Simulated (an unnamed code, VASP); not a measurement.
How long does r²SCAN take for Rb3InBr6?

The system is a crystal of composition Rb3InBr6. A relaxation of cell and atoms at the r²SCAN+rVV10 level (10 atoms, 4×4×4 k mesh) needed 2.0 h in VASP, with 1 MPI rank on an Intel Xeon.

Starting cell: 10 atoms, space group I4/mmm, edges of 8.481 Å, angles of 120°, 120° and 90°, 43.15 Å³ per atom. Relaxation of cell and atoms, computed with VASP 6.6.1. Settings: plane waves to 550 eV with PAW (Br, In_d, Rb_sv); a 4×4×4 k mesh; no spin polarisation. r²SCAN+rVV10 took 2.0 h with 1 MPI rank on an Intel Xeon. Result: relaxed volume 43.43 Å³/atom, gap 2.63 eV.

The time of r²SCAN+rVV10 includes a first relaxation with PBE, which took 28 min.

Starting cell: 10 atoms, space group I4/mmm, edges of 8.390 Å, angles of 119.3°, 119.3° and 91.2°, 42.17 Å³ per atom. Relaxation of cell and atoms, run with the unnamed code. Further output: fields on a grid. Settings: plane waves to 420 eV with PAW; a 4×4×4 k mesh; no spin polarisation; PBEsol. Result: relaxed volume 43.15 Å³/atom, gap 2.01 eV.

Each step of the r²SCAN+rVV10 run was launched with:
    mpirun -np 1 vasp_std > vasp.out

Times are wall-clock times, each measured once on a host shared with other jobs, which makes it rough. Gaps are read on the k mesh, which can miss the band edges. The results hold for the settings shown, and need not be converged.
